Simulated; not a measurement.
How long does CCSD(T) take for C3H6F3N?

C3H6F3N has 13 atoms, and is taken here with a charge of +1 and with spin multiplicity 2. A run at the CCSD(T)/def2-TZVPP level (301 basis functions) needed 31 s, on one NVIDIA H100 GPU and 2 threads of an AMD EPYC 7R13 (Zen 3).

Neighbour distances include: C–F 1.33 to 1.34 Å, C–N 1.44 to 1.45 Å, C–C 1.51 Å, N–H 1.01 Å. Single points, computed with an electronic-structure code. Settings: unrestricted. Each one ran with one NVIDIA H100 GPU and 2 threads of an AMD EPYC 7R13 (Zen 3).

Method     Basis                       Energy (hartree)  Correlation energy (hartree)  Wall time  Notes
PBE-D4     def2-TZVPP (301 functions)  −471.58329        –                             3.9 s
r²SCAN-D4  def2-TZVPP (301 functions)  −471.86035        –                             4.1 s
B3LYP-D4   def2-TZVPP (301 functions)  −472.08660        –                             4.1 s
PBE0-D4    def2-TZVPP (301 functions)  −471.59522        –                             2.9 s
ωB97M-V    def2-TZVPP (301 functions)  −471.92426        –                             6.0 s
B2PLYP     def2-TZVPP (301 functions)  −471.76154        –                             3.5 s      7 frozen orbitals
MP2        def2-QZVPP (579 functions)  −471.30886        −1.52460                      6.5 s      7 frozen orbitals
CCSD(T)    def2-TZVPP (301 functions)  −471.26181        −1.49821                      31 s       7 frozen orbitals

No ratio to PBE-D4/def2-TZVPP is drawn for the higher levels, because of different settings or searches for a lower state. A busy host probably lengthened the run of B3LYP-D4/def2-TZVPP.

The CCSD(T)/def2-TZVPP run was launched with:
    dft run in.yaml --threads 2 --pin off --events-out ev --progress --plain --max-ram 20480MiB --backend cuda --devices 0, --max-vram 18GiB

Each time is the wall time of a single run on a host shared with other jobs, which makes it rough. Other jobs may have used the GPU too. The times of the program are those of a development build of December 2026. Unless noted, its times include a search for a lower state from other starts. The results hold for the settings shown, and need not be converged.
